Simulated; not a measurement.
# C2H8MgSi at 3 levels of theory: results, times and hardware

C2H8MgSi (SMILES C[SiH](C)[MgH]) has 12 atoms, and is taken here as neutral and with spin multiplicity 1. A run at the CCSD(T)/def2-SVP level (104 basis functions) finished in 12 s, on 2 threads of an Arm Neoverse V1.

Neighbour distances include: Mg–Si 2.60 Å, Si–C 1.90 Å, Si–H 1.51 Å, Mg–H 1.71 Å. Single points, computed with an electronic-structure code. Each run used 2 threads of an Arm Neoverse V1.
- MP2 (def2-TZVPP, 248 functions; 8 frozen orbitals): 7.8 s; energy −569.65659 hartree, correlation energy −0.69166 hartree
- CCSD(T) (def2-SVP, 104 functions; 8 frozen orbitals): 12 s; energy −569.21318 hartree, correlation energy −0.50958 hartree

No ratio is drawn from the two times, since the runs differ in settings.

Another geometry was used too. Neighbour distances include: Mg–Si 2.48 Å, Si–C 1.92 Å, Si–H 1.50 Å, Mg–H 1.71 Å. Single point, computed with an electronic-structure code. Settings: def2-SVP (104 functions); no search from other starts. r²SCAN-D4 took 2.4 s on 2 threads of an Arm Neoverse V1. Result: energy −570.24736 hartree.

The CCSD(T)/def2-SVP run was launched with `dft run input.yaml --threads 2 --pin off --max-ram 4350MiB --events-out events.jsonl --progress --plain --runs-dir runs`.

Times are wall-clock times, each measured once on a shared host, where other jobs can slow it. The times of the program are those of a development build of December 2026. Unless noted, its times include a search for a lower state from other starts. Results belong to these settings; their convergence is not shown here.
